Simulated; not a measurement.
# What PBE and CCSD(T) cost for CH10AlNSi2

CH10AlNSi2 has 15 atoms, and is taken here as neutral and with spin multiplicity 1. A run at the CCSD(T)/def2-TZVPP level (328 basis functions) needed 4.6 s, on one NVIDIA H100 GPU and 2 threads of an AMD EPYC 7R13 (Zen 3). Every run below took under ten seconds.

Neighbour distances include: Si–Si 2.35 Å, Al–N 1.98 Å, Si–C 1.85 Å, Al–C 1.97 Å. Single points, run with an electronic-structure code. Each one ran with one NVIDIA H100 GPU and 2 threads of an AMD EPYC 7R13 (Zen 3).

| Method | Basis | Energy (hartree) | Correlation energy (hartree) | HOMO–LUMO gap (eV) | Dipole (D) | Wall time | Notes |
| --- | --- | --- | --- | --- | --- | --- | --- |
| PBE-D4 | def2-TZVPP (328 functions) | −919.77163 | – | 4.62 | 2.78 | 2.2 s | also forces |
| r²SCAN-D4 | def2-TZVPP (328 functions) | −920.19904 | – | 5.21 | 2.80 | 2.3 s | also forces |
| B3LYP-D4 | def2-TZVPP (328 functions) | −920.43177 | – | 6.16 | 2.72 | 2.3 s | also forces |
| PBE0-D4 | def2-TZVPP (328 functions) | −919.86871 | – | 6.60 | – | 1.8 s |  |
| ωB97X-V | def2-TZVPP (328 functions) | −920.17926 | – | 10.79 | – | 2.7 s |  |
| B2PLYP | def2-TZVPP (328 functions) | −919.88334 | – | – | – | 2.7 s | 17 frozen orbitals |
| MP2 | def2-QZVPP (624 functions) | −918.78154 | −0.78206 | – | – | 4.6 s | 17 frozen orbitals |
| CCSD(T) | def2-TZVPP (328 functions) | −918.80461 | −0.83481 | – | – | 4.6 s | 17 frozen orbitals |

No ratio to PBE-D4/def2-TZVPP is drawn for the higher levels, because of different settings or a GPU on a shared host.

The CCSD(T)/def2-TZVPP run was launched with `dft run in.yaml --threads 2 --pin off --events-out ev --progress --plain --max-ram 22528MiB --backend cuda --devices 0, --max-vram 18GiB`.

Each time is the wall time of a single run on a host shared with other jobs, which makes it rough. Other jobs may have used the GPU too. The times of the program are those of a development build of December 2026. Unless noted, its times include a search for a lower state from other starts. Results belong to these settings; their convergence is not shown here.
